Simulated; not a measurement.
# Timings for AlH4SeO2: HF and r²SCAN

AlH4SeO2 has 8 atoms, and is taken here as neutral and with spin multiplicity 2. A run at the r²SCAN-D4/def2-SVP level (98 basis functions) finished in 23 s, on 2 threads of an Arm Neoverse V2. Every run below took under a minute.

Neighbour distances: Al–O 1.64 to 1.65 Å, Se–H 1.45 Å, Al–H 1.49 Å, O–H 0.95 Å. No bond of normal length joins AlH3O2 and HSe, which come within 2.54 Å. Single points, computed with an electronic-structure code. Settings: unrestricted. Hardware for each run: 2 threads of an Arm Neoverse V2.

| Method | Basis | Energy (hartree) | Wall time | Notes |
| --- | --- | --- | --- | --- |
| r²SCAN-D4 | def2-SVP (98 functions) | −2796.29002 | 23 s | no search from other starts |
| HF | STO-3G (41 functions) | −2762.54085 | 0.76 s |  |

No ratio is drawn from the two times, since the runs differ in settings.

The r²SCAN-D4/def2-SVP run was launched with `dft run input.yaml --threads 2 --pin off --max-ram 4350MiB --events-out events.jsonl --progress --plain --runs-dir runs`.

Times are wall-clock times, each measured once on a shared host, where other jobs can slow it. The times of the program are those of a development build of December 2026. Unless noted, its times include a search for a lower state from other starts. The results hold for the settings shown, and need not be converged.
